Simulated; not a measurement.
# The cost of calculations on CH5BrOSi

CH5BrOSi has 9 atoms, and is taken here as neutral and with spin multiplicity 1. A run at the CCSD(T)/def2-TZVPP level (222 basis functions) took 2.2 min, on 4 threads of an Arm Neoverse V1. Every run below took under five minutes.

Neighbour distances include: Si–O 1.66 Å, Si–C 1.82 Å, C–O 1.47 Å, Br–H 1.44 Å. No bond of normal length joins CH4OSi and HBr, which come within 2.30 Å. Single points, run with an electronic-structure code. Each one ran with 4 threads of an Arm Neoverse V1.

| Method | Basis | Energy (hartree) | Correlation energy (hartree) | HOMO–LUMO gap (eV) | Wall time | Notes |
| --- | --- | --- | --- | --- | --- | --- |
| LDA | def2-TZVPP (222 functions) | −2974.36818 | – | – | 1.0 s |  |
| PBE-D4 | def2-TZVPP (222 functions) | −2979.35095 | – | – | 1.6 s |  |
| B97M-V | def2-TZVPP (222 functions) | −2979.45858 | – | – | 8.5 s |  |
| r²SCAN-D4 | def2-TZVPP (222 functions) | −2979.91585 | – | – | 3.7 s |  |
| HF | STO-3G (42 functions) | −2944.34658 | – | – | 0.15 s |  |
| B3LYP-D4 | def2-TZVPP (222 functions) | −2980.08208 | – | – | 2.3 s |  |
| PBE0-D4 | def2-TZVPP (222 functions) | −2979.47061 | – | 7.12 | 2.7 s |  |
| ωB97M-V | def2-TZVPP (222 functions) | −2979.80141 | – | – | 7.5 s |  |
| PBE-QIDH | def2-TZVPP (222 functions) | −2979.05474 | – | – | 5.0 s | 16 frozen orbitals |
| MP2 | def2-QZVPP (423 functions) | −2978.26123 | −1.18036 | – | 19 s | 16 frozen orbitals |
| RPA@PBE | def2-TZVPP (222 functions) | −2978.28129 | −1.32202 | – | 4.1 s | 16 frozen orbitals |
| CCSD(T) | def2-TZVPP (222 functions) | −2977.90441 | −0.88818 | – | 2.2 min | 16 frozen orbitals |

At the same numerical settings on the same kind of machine, PBE-QIDH/def2-TZVPP took about 3.0 times as long as PBE-D4/def2-TZVPP, RPA@PBE/def2-TZVPP about 2.5 times and CCSD(T)/def2-TZVPP about 81 times. No ratio to PBE-D4/def2-TZVPP is drawn for MP2/def2-QZVPP, since the runs differ in settings.

The CCSD(T)/def2-TZVPP run was launched with `dft run in.yaml --threads 4 --pin off --events-out ev --progress --plain --max-ram 9574MiB`.

Times are wall-clock times, each measured once on a shared host, where other jobs can slow it. The times of the program are those of a development build of December 2026. Unless noted, its times include a search for a lower state from other starts. Results belong to these settings; their convergence is not shown here.
